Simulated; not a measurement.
# How long does CCSD(T) take for CH3Al2?

CH3Al2 has 6 atoms, and is taken here as neutral and with spin multiplicity 2. A run at the CCSD(T)/def2-TZVPP level (157 basis functions) took 39 s, on 2 threads of an Arm Neoverse V2. Every run below took under a minute.

Neighbour distances: Al–Al 2.56 Å, Al–C 1.84 Å, Al–H 1.58 Å, C–H 1.09 Å. Single points, run with an electronic-structure code. Settings: def2-TZVPP (157 functions); unrestricted. Each run used 2 threads of an Arm Neoverse V2.
- PBE-D4: 2.9 s; energy −524.37210 hartree
- r²SCAN-D4: 5.5 s; energy −524.62053 hartree
- B3LYP-D4: 3.6 s; energy −524.74732 hartree
- PBE0-D4: 3.4 s; energy −524.41870 hartree
- ωB97M-V: 14 s; energy −524.63050 hartree
- CCSD(T) (11 frozen orbitals): 39 s; energy −523.72741 hartree, correlation energy −0.34990 hartree

No ratio to PBE-D4 is drawn for the higher levels, because of different settings or searches for a lower state.

The CCSD(T) run was launched with `dft run in.yaml --threads 2 --pin off --events-out ev --progress --plain --max-ram 4352MiB`.

Times are wall-clock times, each measured once on a host shared with other jobs, which makes it rough. The times of the program are those of a development build of December 2026. Unless noted, its times include a search for a lower state from other starts. Results belong to these settings; their convergence is not shown here.
